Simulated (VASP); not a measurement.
# Timings for CsGe2: PBE and HSE06

The system is a crystal of composition CsGe2. A run at the HSE06 level (6 atoms, 2×2×2 k mesh) finished in 19 min in VASP, with 1 MPI rank on an Intel Xeon.

Cell: 6 atoms, space group Fddd, edges of 5.820, 5.820 and 5.956 Å, angles of 104.4°, 75.6° and 60.7°, 25.50 Å³ per atom. Single points with forces and stress, computed with VASP 6.6.1. Settings: no spin polarisation. Each one ran with 1 MPI rank on an Intel Xeon.
- PBE (plane waves to 500 eV with PAW (Cs_sv, Ge_d); 8×8×7 mesh; symmetry off): 23 min; no gap, pressure 8.8 GPa, largest force 0.641 eV/Å
- HSE06 (plane waves to 410 eV with PAW (Cs_sv, Ge_d); 2×2×2 mesh): 19 min; no gap, pressure 6.7 GPa, largest force 0.237 eV/Å

No ratio is drawn from the two times, since the runs differ in settings. The time of HSE06 includes a first step with PBE, which took 20 s.

Each step of the HSE06 run was launched with `mpirun -np 1 vasp_std > vasp.out`.

Times are wall-clock times, each measured once on a host shared with other jobs, which makes it rough. The 2×2×2 mesh is coarse, and a denser one would cost more. Results belong to these settings; their convergence is not shown here.
